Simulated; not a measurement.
# The cost of calculations on C3H5Al

C3H5Al has 9 atoms, and is taken here as neutral and with spin multiplicity 1. A run at the CCSD(T)/def2-TZVPP level (205 basis functions) took 21 s, on 2 threads of an AMD EPYC 9R45 (Zen 5). Every run below took under a minute.

Neighbour distances: Al–C 2.13 Å, C–C 1.33 to 1.55 Å, Al–H 1.65 Å, C–H 1.08 to 1.12 Å. Single points, run with an electronic-structure code. Settings: def2-TZVPP (205 functions). Each one ran with 2 threads of an AMD EPYC 9R45 (Zen 5).

| Method | Energy (hartree) | Correlation energy (hartree) | HOMO–LUMO gap (eV) | Wall time | Notes |
| --- | --- | --- | --- | --- | --- |
| PBE-D4 | −359.36696 | – | – | 0.95 s |  |
| r²SCAN-D4 | −359.55069 | – | – | 1.6 s |  |
| B3LYP-D4 | −359.68758 | – | – | 1.2 s |  |
| PBE0-D4 | −359.39456 | – | 3.28 | 1.2 s |  |
| ωB97M-V | −359.56845 | – | – | 3.4 s |  |
| CCSD(T) | −358.94365 | −0.64283 | – | 21 s | 8 frozen orbitals |

With matching settings and hardware, ωB97M-V took about 2.1 times as long as r²SCAN-D4, and CCSD(T) about 12 times.

The CCSD(T) run was launched with `dft run in.yaml --threads 2 --pin off --events-out ev --progress --plain --max-ram 4352MiB`.

Times are wall-clock times, each measured once on a shared host, where other jobs can slow it. The times of the program are those of a development build of December 2026. Unless noted, its times include a search for a lower state from other starts. Results belong to these settings; their convergence is not shown here.
